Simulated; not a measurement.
# How long does PBE-QIDH take for CH2F2OSi?

CH2F2OSi (SMILES F[Si]1(F)CO1) has 7 atoms, and is taken here as neutral and with spin multiplicity 3, which need not be its ground state. A run at the PBE-QIDH/ANO-RCC-VTZP level (182 basis functions) finished in 20 s, on 2 threads of an Arm Neoverse V2. Every run below took under a minute.

Neighbour distances include: Si–F 1.57 Å, Si–O 1.61 Å, Si–C 1.77 Å, C–O 1.54 Å. Single point, computed with an electronic-structure code. Settings: ANO-RCC-VTZP (182 functions); unrestricted. PBE-QIDH (9 frozen orbitals) took 20 s on 2 threads of an Arm Neoverse V2. Result: energy −604.05016 hartree.

Another geometry was used too. Neighbour distances include: Si–F 1.48 to 1.66 Å, Si–O 1.50 Å, Si–C 1.69 Å, C–O 1.43 Å. The geometry need not be a minimum. Single point, run with an electronic-structure code. Settings: STO-3G (31 functions); unrestricted. HSE06 took 3.4 s on 2 threads of an Arm Neoverse V2. Result: energy −595.19073 hartree.

The PBE-QIDH/ANO-RCC-VTZP run was launched with `dft run in.yaml --threads 2 --pin off --events-out ev --progress --plain --max-ram 4352MiB`.

Each time is the wall time of a single run on a shared host, where other jobs can slow it. The program was a development build of December 2026, and later builds may differ in speed. Unless noted, its times include a search for a lower state from other starts. Results belong to these settings; their convergence is not shown here.
